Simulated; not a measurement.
# Timings for Hf2B: PBE and r²SCAN

The system is a crystal of composition Hf2B. A relaxation of cell and atoms at the r²SCAN level (6 atoms, 10×10×10 k mesh) finished in 5.9 min, on 1 thread of an Arm Neoverse V1. Every run below took under ten minutes.

Starting cell: 6 atoms, space group I4/mcm, edges of 5.005 Å, angles of 105.5°, 105.5° and 117.7°, 15.83 Å³ per atom. Relaxation of cell and atoms, computed with an electronic-structure code. Settings: plane waves to 500 eV with PAW; a 10×10×10 k mesh; no spin polarisation. r²SCAN took 5.9 min on 1 thread of an Arm Neoverse V1. Result: relaxed volume 15.84 Å³/atom, no gap.

Starting cell: 6 atoms, space group I4/mcm, edges of 4.911 Å, angles of 105.1°, 105.1° and 118.5°, 14.91 Å³ per atom. Relaxation of cell and atoms, computed with an electronic-structure code. Settings: plane waves to 420 eV with PAW; a 4×4×4 k mesh; no spin polarisation. PBE took 21 s on 1 thread of an Intel Xeon Platinum 8259CL (Cascade Lake). Result: relaxed volume 16.05 Å³/atom, no gap.

The r²SCAN run was launched with `dft run input.yaml --threads 1 --pin off --max-ram 2560MiB --backend cpu --events-out ev --progress --plain --runs-dir out`.

Each time is the wall time of a single run on a shared host, where other jobs can slow it. The times of the program are those of a development build of December 2026. The results hold for the settings shown, and need not be converged.
